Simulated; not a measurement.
# C3H5F3O2Si at 3 levels of theory: results, times and hardware

C3H5F3O2Si (SMILES C[SiH2]OC(=O)C(F)(F)F) has 14 atoms, and is taken here as neutral and with spin multiplicity 1. A run at the CCSD(T)/def2-SVP level (155 basis functions) finished in 65 s, on 4 threads of an Arm Neoverse V1.

Neighbour distances include: Si–O 1.74 Å, Si–C 1.86 Å, C–F 1.33 to 1.34 Å, C–O 1.20 to 1.33 Å. Single points, computed with an electronic-structure code. Hardware for each run: 4 threads of an Arm Neoverse V1.
- MP2 (def2-TZVPP, 360 functions; 13 frozen orbitals): 11 s; energy −855.62288 hartree, correlation energy −1.80580 hartree
- CCSD(T) (def2-SVP, 155 functions; 13 frozen orbitals): 65 s; energy −854.50753 hartree, correlation energy −1.48700 hartree

No ratio is drawn from the two times, since the runs differ in settings.

Another geometry was used too. Neighbour distances include: Si–O 1.70 Å, Si–C 1.89 Å, C–F 1.33 to 1.34 Å, C–O 1.19 to 1.29 Å. Single point, run with an electronic-structure code. Settings: def2-SVP (155 functions); no search from other starts. r²SCAN-D4 took 2.4 s on 4 threads of an Arm Neoverse V1. Result: energy −856.04560 hartree.

The CCSD(T)/def2-SVP run was launched with `dft run input.yaml --threads 4 --pin off --max-ram 7830MiB --events-out events.jsonl --progress --plain --runs-dir runs`.

Each time is the wall time of a single run on a shared host, where other jobs can slow it. The times of the program are those of a development build of December 2026. Unless noted, its times include a search for a lower state from other starts. The results hold for the settings shown, and need not be converged.
